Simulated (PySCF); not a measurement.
Timings for C5H10BNO2: CAM-B3LYP and PBE0

C5H10BNO2 has 19 atoms, and is taken here as neutral and with spin multiplicity 1. An NMR calculation at the PBE0/pcSseg-1 level (203 basis functions) needed 57 s in PySCF, on 1 thread of an Arm Neoverse N1. Every run below took under five minutes.

Neighbour distances include: C–N 1.42 Å, B–O 1.37 Å, C–C 1.54 to 1.89 Å, B–C 1.57 Å. NMR calculations, run with PySCF 2.14.0 (with in-house routines). Settings: pcSseg-1 (203 functions); density fitting. Each one ran with 1 thread of an Arm Neoverse N1.

Method     Mean C shielding (ppm)  Mean H shielding (ppm)  HOMO–LUMO gap (eV)  Wall time  Notes
CAM-B3LYP  134.7                   29.71                   9.35                73 s
PBE0       137.4                   29.22                   8.00                57 s       continuum solvent, water

No ratio is drawn from the two times, since the runs differ in settings.

Each time is the wall time of a single run on a host shared with other jobs, which makes it rough. Results belong to these settings; their convergence is not shown here.
